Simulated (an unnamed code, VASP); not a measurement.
# What PBE and r²SCAN cost for La4O5

The system is a slab of composition La4O5. A run at the r²SCAN+rVV10 level (9 atoms, 12×12×1 k mesh) finished in 2.0 h in VASP, with 1 MPI rank on an Intel Xeon.

Starting cell: 9 atoms, edges of 3.952, 3.952 and 28.501 Å, angles of 90°, 90° and 120°. Relaxation of the atoms, run with the unnamed code. Further output: fields on a grid. Settings: plane waves to 420 eV with PAW (an earlier set); a 12×12×1 k mesh; no spin polarisation; PBE. Result: no gap.

Another structure of this composition: 9 atoms, edges of 3.920, 3.920 and 29.234 Å, angles of 90°, 90° and 120°. Single point with forces and stress, run with VASP 6.6.1. Settings: plane waves to 580 eV with PAW (La, O); a 12×12×1 k mesh; no spin polarisation. r²SCAN+rVV10 took 2.0 h with 1 MPI rank on an Intel Xeon. Result: no gap, largest force 0.243 eV/Å.

The time of r²SCAN+rVV10 includes a first step with PBE, which took 20 min.

Each step of the r²SCAN+rVV10 run was launched with `mpirun -np 1 vasp_std > vasp.out`.

Each time is the wall time of a single run on a host shared with other jobs, which makes it rough. The unnamed code was a development build of December 2026. The results hold for the settings shown, and need not be converged.
